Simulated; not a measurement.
What HF and r²SCAN cost for C2H4ILi

C2H4ILi has 8 atoms, and is taken here as neutral and with spin multiplicity 1. A run at the r²SCAN-D4/def2-SVP level (83 basis functions) took 1.2 s, on 2 threads of an Arm Neoverse V2. Every run below took under ten seconds.

Neighbour distances: Li–I 2.54 Å, C–C 1.20 Å, Li–C 2.39 Å, C–H 1.05 Å. No bond of normal length joins C2H2ILi, H and H, which come within 0.81 Å. Single points, computed with an electronic-structure code. Hardware for each run: 2 threads of an Arm Neoverse V2.

Method     Basis                    Energy (hartree)  Wall time  Notes
r²SCAN-D4  def2-SVP (83 functions)  −383.79226        1.2 s      no search from other starts; core potential
HF         STO-3G (46 functions)    −6935.11273       0.24 s

No ratio is drawn from the two times, since the runs differ in settings.

The r²SCAN-D4/def2-SVP run was launched with:
    dft run input.yaml --threads 2 --pin off --max-ram 4350MiB --events-out events.jsonl --progress --plain --runs-dir runs

Each time is the wall time of a single run on a host shared with other jobs, which makes it rough. The times of the program are those of a development build of December 2026. Unless noted, its times include a search for a lower state from other starts. The results hold for the settings shown, and need not be converged.
